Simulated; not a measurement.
# How long does r²SCAN take for ZrTa3Ge4?

The system is a crystal of composition ZrTa3Ge4. A run at the r²SCAN level (8 atoms, 6×6×6 k mesh) took 1.9 min, on 1 thread of an Intel Xeon Platinum 8259CL (Cascade Lake).

Cell: 8 atoms, space group R3, edges of 5.205 Å, angles of 89.2°, 17.62 Å³ per atom. Single points with forces and stress, run with an electronic-structure code. Settings: a 6×6×6 k mesh; no spin polarisation. Each one ran with 1 thread of an Intel Xeon Platinum 8259CL (Cascade Lake).
- PBE (plane waves to 420 eV with PAW): 31 s; no gap, pressure 0.0 GPa, largest force 0.017 eV/Å
- r²SCAN (plane waves to 500 eV with PAW): 1.9 min; no gap, pressure −2.5 GPa, largest force 0.104 eV/Å

No cost ratio is given, since the runs differ in settings.

The r²SCAN run was launched with `dft run input.yaml --threads 1 --pin off --max-ram 2560MiB --backend cpu --events-out ev --progress --plain --runs-dir out`.

Times are wall-clock times, each measured once on a host shared with other jobs, which makes it rough. The program was a development build of December 2026, and later builds may differ in speed. Results belong to these settings; their convergence is not shown here.
